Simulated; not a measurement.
# How long does r²SCAN take for C2HCl2F2?

C2HCl2F2 (SMILES F[C](Cl)C(F)Cl) has 7 atoms, and is taken here as neutral and with spin multiplicity 2. A run at the r²SCAN-D4/def2-SVP level (97 basis functions) took 1.0 s, on 2 threads of an AMD EPYC 9R45 (Zen 5). Every run below took under ten seconds.

Neighbour distances: C–Cl 1.69 to 1.86 Å, C–F 1.34 to 1.35 Å, C–C 1.46 Å, C–H 1.10 Å. Single points, computed with an electronic-structure code. Settings: unrestricted. Each run used 2 threads of an AMD EPYC 9R45 (Zen 5).
- r²SCAN-D4 (def2-SVP, 97 functions; no search from other starts): 1.0 s; energy −1196.14354 hartree
- HF (STO-3G, 39 functions): 0.14 s; energy −1180.56370 hartree

No cost ratio is given, since the runs differ in settings.

The r²SCAN-D4/def2-SVP run was launched with `dft run input.yaml --threads 2 --pin off --max-ram 4350MiB --events-out events.jsonl --progress --plain --runs-dir runs`.

Each time is the wall time of a single run on a shared host, where other jobs can slow it. The times of the program are those of a development build of December 2026. Unless noted, its times include a search for a lower state from other starts. Results belong to these settings; their convergence is not shown here.
